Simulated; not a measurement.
# What PBE and CCSD(T) cost for C2H7BFNSi

C2H7BFNSi (SMILES B[SiH](F)CC=N) has 13 atoms, and is taken here as neutral and with spin multiplicity 1. A run at the CCSD(T)/def2-TZVPP level (295 basis functions) took 13 min, on 4 threads of an Arm Neoverse V2.

Neighbour distances include: Si–F 1.61 Å, Si–C 1.89 Å, B–Si 2.00 Å, C–N 1.26 Å. Single points, run with an electronic-structure code. Each one ran with 4 threads of an Arm Neoverse V2.

| Method | Basis | Energy (hartree) | Correlation energy (hartree) | HOMO–LUMO gap (eV) | Dipole (D) | Wall time | Notes |
| --- | --- | --- | --- | --- | --- | --- | --- |
| PBE-D4 | def2-TZVPP (295 functions) | −549.02818 | – | 2.43 | 1.21 | 2.9 s | also forces |
| r²SCAN-D4 | def2-TZVPP (295 functions) | −549.32273 | – | 3.05 | 1.29 | 5.5 s | also forces |
| B3LYP-D4 | def2-TZVPP (295 functions) | −549.53659 | – | 4.46 | 1.31 | 6.0 s | also forces |
| PBE0-D4 | def2-TZVPP (295 functions) | −549.07673 | – | 4.89 | – | 3.3 s |  |
| ωB97X-V | def2-TZVPP (295 functions) | −549.36360 | – | 9.57 | – | 8.5 s |  |
| B2PLYP | def2-TZVPP (295 functions) | −549.17186 | – | – | – | 7.0 s | 10 frozen orbitals |
| MP2 | def2-QZVPP (565 functions) | −548.54789 | −1.07135 | – | – | 27 s | 10 frozen orbitals |
| CCSD(T) | def2-TZVPP (295 functions) | −548.54228 | −1.08698 | – | – | 13 min | 10 frozen orbitals |

On like hardware and at like settings, r²SCAN-D4/def2-TZVPP took about 1.9 times as long as PBE-D4/def2-TZVPP, and B3LYP-D4/def2-TZVPP about 2.1 times. No ratio to PBE-D4/def2-TZVPP is drawn for the other higher levels, since the runs differ in settings.

The CCSD(T)/def2-TZVPP run was launched with `dft run in.yaml --threads 4 --pin off --events-out ev --progress --plain --max-ram 10444MiB`.

Each time is the wall time of a single run on a host shared with other jobs, which makes it rough. The program was a development build of December 2026, and later builds may differ in speed. Unless noted, its times include a search for a lower state from other starts. Results belong to these settings; their convergence is not shown here.
